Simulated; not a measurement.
# Timings for C5H7NS: HF and r²SCAN

C5H7NS (SMILES CC(C#N)C1CS1) has 14 atoms, and is taken here as neutral and with spin multiplicity 1. A run at the r²SCAN-D4/def2-SVP level (137 basis functions) finished in 1.8 s, on 4 threads of an Arm Neoverse V1.

Neighbour distances: C–S 1.80 to 1.81 Å, C–N 1.14 Å, C–C 1.45 to 1.53 Å, C–H 1.08 to 1.10 Å. Single points, computed with an electronic-structure code. Each one ran with 4 threads of an Arm Neoverse V1.

| Method | Basis | Energy (hartree) | Wall time | Notes |
| --- | --- | --- | --- | --- |
| r²SCAN-D4 | def2-SVP (137 functions) | −647.16652 | 1.8 s | no search from other starts |
| HF | STO-3G (46 functions) | −637.97959 | 0.18 s |  |

No ratio is drawn from the two times, since the runs differ in settings.

The r²SCAN-D4/def2-SVP run was launched with `dft run input.yaml --threads 4 --pin off --max-ram 7830MiB --events-out events.jsonl --progress --plain --runs-dir runs`.

Times are wall-clock times, each measured once on a shared host, where other jobs can slow it. The program was a development build of December 2026, and later builds may differ in speed. Unless noted, its times include a search for a lower state from other starts. The results hold for the settings shown, and need not be converged.
